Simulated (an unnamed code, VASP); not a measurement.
# How long does r²SCAN take for InBi3Se6?

The system is a crystal of composition InBi3Se6. A relaxation of cell and atoms at the r²SCAN+rVV10 level (10 atoms, 4×4×6 k mesh) finished in 3.3 min in the unnamed code, on 4 threads of an Arm Neoverse V1.

Starting cell: 10 atoms, space group Cmmm, edges of 8.890, 8.890 and 3.986 Å, angles of 90°, 90° and 106°, 30.29 Å³ per atom. Relaxation of cell and atoms, run with the unnamed code. Settings: plane waves to 500 eV with PAW; a 4×4×6 k mesh; no spin polarisation. r²SCAN+rVV10 took 3.3 min on 4 threads of an Arm Neoverse V1. Result: relaxed volume 30.93 Å³/atom, no gap.

The cell is the same as at the start above. Single point with forces and stress, computed with VASP 6.6.1. Settings: plane waves to 500 eV with PAW (Bi_d, In_d, Se); a 4×4×6 k mesh; no spin polarisation; PBEsol. Result: no gap, pressure 0.0 GPa, largest force 0.014 eV/Å.

The r²SCAN+rVV10 run was launched with `dft run input.yaml --threads 4 --pin off --max-ram 4608MiB --backend cpu --events-out ev --progress --plain --runs-dir out`.

Times are wall-clock times, each measured once on a shared host, where other jobs can slow it. The times of the unnamed code are those of a development build of December 2026. Results belong to these settings; their convergence is not shown here.
